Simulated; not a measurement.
# BaPdSn3 at 3 levels of theory: results, times and hardware

The system is a crystal of composition BaPdSn3. A relaxation of cell and atoms at the r²SCAN level (5 atoms, 10×10×10 k mesh) needed 9.9 min, on 1 thread of a virtual AMD Turin (Zen 5).

Starting cell: 5 atoms, space group I4mm, edges of 6.629 Å, angles of 136.3°, 136.3° and 63.6°, 27.47 Å³ per atom. Relaxations of cell and atoms, run with an electronic-structure code. Settings: no spin polarisation.

| Method | Basis | k mesh | Relaxed volume (Å³/atom) | Gap (eV) | Wall time | Hardware |
| --- | --- | --- | --- | --- | --- | --- |
| PBE | PAW, 420 eV | 10×10×10 | 27.94 | none | 4.6 min | 1 thread, Arm Neoverse V1 |
| PBEsol | PAW, 420 eV | 9×9×9 | 26.45 | none | 2.3 min | 2 threads, Arm Neoverse V1 |
| r²SCAN | PAW, 500 eV | 10×10×10 | 27.30 | none | 9.9 min | 1 thread, virtual AMD Turin (Zen 5) |

No ratio to PBE is drawn for r²SCAN, since the runs differ in hardware and settings.

The r²SCAN run was launched with `dft run input.yaml --threads 1 --pin off --max-ram 3072MiB --backend cpu --events-out ev --progress --plain --runs-dir out`.

Times are wall-clock times, each measured once on a host shared with other jobs, which makes it rough. The program was a development build of December 2026, and later builds may differ in speed. Results belong to these settings; their convergence is not shown here.
